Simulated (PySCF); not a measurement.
# What KT3 and PBE0 cost for C5H10Se

C5H10Se (SMILES CC1CCC[Se]1) has 16 atoms, and is taken here as neutral and with spin multiplicity 1. A TDDFT calculation at the PBE0/def2-SVPD level (221 basis functions) took 48 s in PySCF, on 1 thread of an Intel Xeon Platinum 8488C (Sapphire Rapids).

Neighbour distances: C–Se 1.98 to 2.01 Å, C–C 1.52 Å, C–H 1.09 Å. TDDFT calculations with polarisability, computed with PySCF 2.14.0 (with in-house routines). Settings: def2-SVPD (221 functions); density fitting. Each run used 1 thread of an Intel Xeon Platinum 8488C (Sapphire Rapids).

| Method | Lowest singlet excitation (eV) | HOMO–LUMO gap (eV) | Wall time | Notes |
| --- | --- | --- | --- | --- |
| KT3 | 4.08 | 3.93 | 47 s | 3 singlets and 5 triplets; Tamm–Dancoff |
| PBE0 | 4.32 | 5.89 | 48 s | 6 singlets and 2 triplets |

No ratio is drawn from the two times, since the runs differ in settings.

Each time is the wall time of a single run on a host shared with other jobs, which makes it rough. The results hold for the settings shown, and need not be converged.
